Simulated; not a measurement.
# The cost of calculations on C4H4BrF

C4H4BrF (SMILES CC1=C(F)C1Br) has 10 atoms, and is taken here as neutral and with spin multiplicity 1. A run at the r²SCAN-D4/def2-SVP level (122 basis functions) finished in 1.9 s, on 2 threads of an Intel Xeon at 2.7 GHz.

Neighbour distances: C–Br 1.98 Å, C–F 1.31 Å, C–C 1.30 to 1.51 Å, C–H 1.08 to 1.09 Å. Single points, run with an electronic-structure code. Each run used 2 threads of an Intel Xeon at 2.7 GHz.

| Method | Basis | Energy (hartree) | Wall time | Notes |
| --- | --- | --- | --- | --- |
| r²SCAN-D4 | def2-SVP (122 functions) | −2828.09414 | 1.9 s | no search from other starts |
| HF | STO-3G (47 functions) | −2794.54481 | 0.37 s |  |

No ratio is drawn from the two times, since the runs differ in settings.

The r²SCAN-D4/def2-SVP run was launched with `dft run input.yaml --threads 2 --pin off --max-ram 4350MiB --events-out events.jsonl --progress --plain --runs-dir runs`.

Times are wall-clock times, each measured once on a host shared with other jobs, which makes it rough. The program was a development build of December 2026, and later builds may differ in speed. Unless noted, its times include a search for a lower state from other starts. The results hold for the settings shown, and need not be converged.
